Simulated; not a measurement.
How long does HSE06 take for Sr2RhH5?

The system is a crystal of composition Sr2RhH5. A run at the HSE06 level (8 atoms, 4×4×4 k mesh) finished in 27 s, on 4 threads of an AMD EPYC 9R45 (Zen 5).

Cell: 8 atoms, space group I4mm, edges of 5.405 Å, angles of 120.9°, 120.9° and 88.4°, 13.76 Å³ per atom. Single points with forces, stress and bands on a path, computed with an electronic-structure code. Settings: no spin polarisation. Each one ran with 4 threads of an AMD EPYC 9R45 (Zen 5).

Method  Basis        k mesh  Gap (eV)  Pressure (GPa)  Largest force (eV/Å)  Wall time
PBE     PAW, 420 eV  8×8×8   0.60      1.0             0.124                 2.7 s
r²SCAN  PAW, 500 eV  8×8×8   0.76      0.0             0.001                 3.9 s
HSE06   PAW, 420 eV  4×4×4   1.12      −0.1            0.092                 27 s
PBE0    PAW, 420 eV  4×4×4   1.79      0.0             0.087                 28 s

No ratio to PBE is drawn for r²SCAN, HSE06 or PBE0, since the runs differ in settings.

Starting cell: 8 atoms, space group I4mm, edges of 5.431 Å, angles of 120.9°, 120.9° and 88.5°, 13.96 Å³ per atom. Relaxation of cell and atoms, computed with an electronic-structure code. Settings: plane waves to 500 eV with PAW; a 6×6×6 k mesh; no spin polarisation. r²SCAN took 7.8 s on 4 threads of an AMD EPYC 9R45 (Zen 5). Result: relaxed volume 13.76 Å³/atom, gap 0.76 eV.

The HSE06 run was launched with:
    dft run input.yaml --threads 4 --pin off --max-ram 5529MiB --backend cpu --events-out ev --progress --plain --runs-dir out

Each time is the wall time of a single run on a shared host, where other jobs can slow it. The times of the program are those of a development build of December 2026. Gaps are read on the k mesh, which can miss the band edges. Results belong to these settings; their convergence is not shown here.
